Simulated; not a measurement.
# Pd3H4 at 3 levels of theory: results, times and hardware

Pd3H4 has 7 atoms, and is taken here as neutral and with spin multiplicity 1. A run at the PBE0-D4/def2-TZVPD level (156 basis functions) needed 2.5 s, on 4 threads of an Arm Neoverse V2, building on an earlier run.

Neighbour distances: Pd–Pd 2.71 to 2.76 Å, Pd–H 1.60 to 1.84 Å. Single points, computed with an electronic-structure code. Settings: def2-TZVPD (156 functions); no search from other starts; core potential; started from an earlier run. Each one ran with 4 threads of an Arm Neoverse V2.

| Method | Energy (hartree) | HOMO–LUMO gap (eV) | Wall time |
| --- | --- | --- | --- |
| PBE-D4 | −386.20204 | 0.52 | 1.8 s |
| r²SCAN-D4 | −386.26089 | 0.67 | 3.8 s |
| PBE0-D4 | −386.06505 | 2.06 | 2.5 s |

No ratio to PBE-D4 is drawn for r²SCAN-D4 or PBE0-D4, because of a start from an earlier run.

The PBE0-D4 run was launched with `dft run in.yaml --threads 4 --pin off --events-out ev --progress --plain --max-ram 3916MiB`.

Each time is the wall time of a single run on a host shared with other jobs, which makes it rough. The program was a development build of December 2026, and later builds may differ in speed. The results hold for the settings shown, and need not be converged.
